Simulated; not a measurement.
# Timings for C4H4F4: PBE, CCSD(T) and more

C4H4F4 (SMILES C=C.FC(F)=C(F)F) has 12 atoms, and is taken here as neutral and with spin multiplicity 1. A run at the CCSD(T)/def2-TZVPPD level (376 basis functions) finished in 31 s, on one NVIDIA H100 GPU and 2 threads of an AMD EPYC 7R13 (Zen 3). Every run below took under a minute.

Neighbour distances: C–F 1.31 Å, C–C 1.32 Å, C–H 1.08 to 1.09 Å. No bond of normal length joins C2H4 and C2F4, which come within 3.08 Å. Single points, computed with an electronic-structure code.

| Method | Basis | Energy (hartree) | Correlation energy (hartree) | HOMO–LUMO gap (eV) | Wall time | Hardware | Notes |
| --- | --- | --- | --- | --- | --- | --- | --- |
| PBE-D4 | def2-TZVPPD (376 functions) | −553.78732 | – | – | 8.0 s | 1 × NVIDIA H100 + 2 threads, AMD EPYC 7R13 (Zen 3) |  |
| revPBE-D4 | def2-TZVPPD (376 functions) | −554.19951 | – | – | 5.5 s | 1 × NVIDIA H100 + 2 threads, AMD EPYC 7R13 (Zen 3) |  |
| B97M-V | def2-TZVPPD (376 functions) | −554.21018 | – | – | 9.5 s | 1 × NVIDIA H100 + 2 threads, AMD EPYC 7R13 (Zen 3) |  |
| r²SCAN-D4 | def2-TZVPPD (376 functions) | −554.09722 | – | – | 4.4 s | 1 × NVIDIA H100 + 2 threads, AMD EPYC 7R13 (Zen 3) |  |
| HF | STO-3G (44 functions) | −543.97058 | – | – | 0.30 s | 2 threads, AMD EPYC 7R13 (Zen 3) |  |
| B3LYP-D4 | def2-TZVPPD (376 functions) | −554.36889 | – | – | 4.5 s | 1 × NVIDIA H100 + 2 threads, AMD EPYC 7R13 (Zen 3) |  |
| PBE0-D4 | def2-TZVPPD (376 functions) | −553.78991 | – | 7.28 | 4.6 s | 1 × NVIDIA H100 + 2 threads, AMD EPYC 7R13 (Zen 3) |  |
| ωB97M-V | def2-TZVPPD (376 functions) | −554.19369 | – | – | 11 s | 1 × NVIDIA H100 + 2 threads, AMD EPYC 7R13 (Zen 3) |  |
| B2PLYP | def2-TZVPPD (376 functions) | −554.00490 | – | – | 10 s | 1 × NVIDIA H100 + 2 threads, AMD EPYC 7R13 (Zen 3) | 8 frozen orbitals |
| MP2 | def2-QZVPPD (648 functions) | −553.48529 | −1.76456 | – | 13 s | 1 × NVIDIA H100 + 2 threads, AMD EPYC 7R13 (Zen 3) | 8 frozen orbitals |
| CCSD(T) | def2-TZVPPD (376 functions) | −553.42378 | −1.72556 | – | 31 s | 1 × NVIDIA H100 + 2 threads, AMD EPYC 7R13 (Zen 3) | 8 frozen orbitals |

No ratio to PBE-D4/def2-TZVPPD is drawn for the higher levels, because of different settings or a GPU on a shared host.

The CCSD(T)/def2-TZVPPD run was launched with `dft run in.yaml --threads 2 --pin off --events-out ev --progress --plain --max-ram 32768MiB --backend cuda --devices 0, --max-vram 18GiB`.

Each time is the wall time of a single run on a shared host, where other jobs can slow it. Other jobs may have used the GPU too. The times of the program are those of a development build of December 2026. Unless noted, its times include a search for a lower state from other starts. Results belong to these settings; their convergence is not shown here.
